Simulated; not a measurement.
# GdIr2B2 at 2 levels of theory: results, times and hardware

The system is a crystal of composition GdIr2B2. A run at the r²SCAN level (10 atoms, 6×6×6 k mesh) took 26 s, on 4 threads of an AMD EPYC 9R45 (Zen 5). Every run below took under five minutes.

Cell: 10 atoms, space group Fddd, edges of 7.088, 6.123 and 5.535 Å, angles of 74.7°, 56.4° and 48.9°, 14.89 Å³ per atom. Single points with forces and stress, run with an electronic-structure code. Settings: a 6×6×6 k mesh.
- PBE (plane waves to 420 eV with PAW; no spin polarisation): 71 s on 4 threads of an AMD EPYC (Zen 3); no gap, pressure 0.0 GPa, largest force 0.115 eV/Å
- r²SCAN (plane waves to 500 eV with PAW; spin-polarised; also populations and fields on a grid): 26 s on 4 threads of an AMD EPYC 9R45 (Zen 5); no gap, pressure −2.7 GPa, largest force 0.062 eV/Å, net moment 14.60 μB

No cost ratio is given, since the runs differ in hardware and settings.

Starting cell: 10 atoms, space group Fddd, edges of 7.142, 6.148 and 5.531 Å, angles of 75.2°, 56.3° and 48.5°, 14.89 Å³ per atom. Relaxation at fixed volume, computed with an electronic-structure code. Further output: populations. Settings: plane waves to 500 eV with PAW; a 6×6×6 k mesh; spin-polarised. r²SCAN took 2.8 min on 4 threads of an Arm Neoverse V2. Result: no gap, net moment 14.60 μB.

The r²SCAN (single point) run was launched with `dft run input.yaml --threads 4 --pin off --max-ram 8192MiB --backend cpu --events-out ev --progress --plain --runs-dir out`.

Times are wall-clock times, each measured once on a shared host, where other jobs can slow it. The program was a development build of December 2026, and later builds may differ in speed. With spin, its times can include a search for a lower state. Results belong to these settings; their convergence is not shown here.
